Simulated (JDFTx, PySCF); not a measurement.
# AlH3S2O at 3 levels of theory: results, times and hardware

The system is AlH3S2O in a periodic box. A run at the G₀W₀@PBE0 level (7 atoms, 1×1×1 k mesh) finished in 38 s in PySCF, on 2 threads of an Intel Xeon at 2.7 GHz, building on an earlier run.

Cell: 7 atoms, edges of 14.000, 10.000 and 13.000 Å, angles of 90°. Single points, computed with PySCF 2.14.0. Settings: Gaussian basis cc-pvdz (all-electron); a 1×1×1 k mesh; no spin polarisation; integrals read from an earlier run. Each run used 2 threads of an Intel Xeon at 2.7 GHz.

| Method | Gap (eV) | Correlation energy (eV/atom) | Wall time | Notes |
| --- | --- | --- | --- | --- |
| RPA@PBE | – | −3.209 | 48 s | 16 frozen bands; time includes a second solve with a finite-size correction |
| G₀W₀@PBE0 | 10.94 | – | 38 s | 16 frozen bands |

No ratio is drawn from the two times, because of a start from an earlier run. The 10.94 eV of G₀W₀@PBE0 is a quasiparticle gap; its starting point has 7.27 eV.

The cell is the same as above. Single point with forces, computed with JDFTx 1.7.0 (patched build). Settings: plane waves to 1143 eV with PseudoDojo-SR-PBE-0.5-standard with smoothed tails; a 1×1×1 k mesh; no spin polarisation. PBE result: gap 4.75 eV, largest force 0.344 eV/Å.

The G₀W₀@PBE0 run was launched with `OMP_NUM_THREADS=2 python -u run.py > log`.

Each time is the wall time of a single run on a host shared with other jobs, which makes it rough. Gaps lie between the cell's highest filled and lowest empty level on the k mesh. Results belong to these settings; their convergence is not shown here.
